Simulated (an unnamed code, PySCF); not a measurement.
# CH3F3Si at 3 levels of theory: results, times and hardware

CH3F3Si has 8 atoms, and is taken here with a charge of −1 and with spin multiplicity 2. A run at the RPA@ωB97X/x2c-SVPall level (89 basis functions) took 14 s in the unnamed code, on 1 thread of an Arm Neoverse V2.

Neighbour distances: Si–F 1.68 to 1.74 Å, Si–C 1.90 Å, C–H 1.10 Å. Single points, run with PySCF 2.14.0 (with in-house routines). Settings: ma-def2-TZVP (199 functions); unrestricted; density fitting. Hardware for each run: 1 thread of an AMD EPYC 7B13 (Zen 3).
- BLYP-D3(BJ): energy −629.26251 hartree
- PBE0-D3(BJ) (also fields on a grid): energy −628.83844 hartree

The highest filled level lies above zero in at least one run, where the extra charge is then held only by the finite basis.

Another geometry was used too. Neighbour distances: Si–F 1.58 Å, Si–C 1.83 Å, C–H 1.09 Å. Single point, run with the unnamed code. Settings: x2c-SVPall (89 functions); restricted open-shell; density fitting. RPA@ωB97X (9 frozen orbitals) took 14 s on 1 thread of an Arm Neoverse V2. Result: energy −628.42340 hartree, correlation energy −1.01833 hartree.

The highest filled level lies above zero in at least one run, where the extra charge is then held only by the finite basis.

The RPA@ωB97X/x2c-SVPall run was launched with `dft run molecule.yaml --threads 1 --pin off --max-ram 2610MiB --events-out events.jsonl --progress --plain --runs-dir runs`.

Times are wall-clock times, each measured once on a shared host, where other jobs can slow it. The unnamed code was a development build of December 2026, and later builds may differ in speed. Unless noted, its times include a search for a lower state from other starts. The results hold for the settings shown, and need not be converged.
